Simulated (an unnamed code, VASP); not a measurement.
The cost of calculations on PtHg2S4

The system is a crystal of composition PtHg2S4. A relaxation of cell and atoms at the r²SCAN+rVV10 level (7 atoms, 8×8×8 k mesh) took 2.1 min in the unnamed code, on 4 threads of an Arm Neoverse V2.

Starting cell: 7 atoms, space group R-3m, edges of 11.665 Å, angles of 19.3°, 21.62 Å³ per atom. Relaxation of cell and atoms, run with the unnamed code. Settings: plane waves to 500 eV with PAW; an 8×8×8 k mesh; no spin polarisation. r²SCAN+rVV10 took 2.1 min on 4 threads of an Arm Neoverse V2. Result: relaxed volume 21.32 Å³/atom, no gap.

The cell is the same as at the start above. Single point with forces and stress, computed with VASP 6.6.1. Settings: plane waves to 500 eV with PAW (Hg, Pt, S); a 6×6×6 k mesh; no spin polarisation; PBEsol. Result: no gap, pressure 0.3 GPa, largest force 0.063 eV/Å.

The r²SCAN+rVV10 run was launched with:
    dft run input.yaml --threads 4 --pin off --max-ram 4608MiB --backend cpu --events-out ev --progress --plain --runs-dir out

Times are wall-clock times, each measured once on a host shared with other jobs, which makes it rough. The times of the unnamed code are those of a development build of December 2026. Results belong to these settings; their convergence is not shown here.
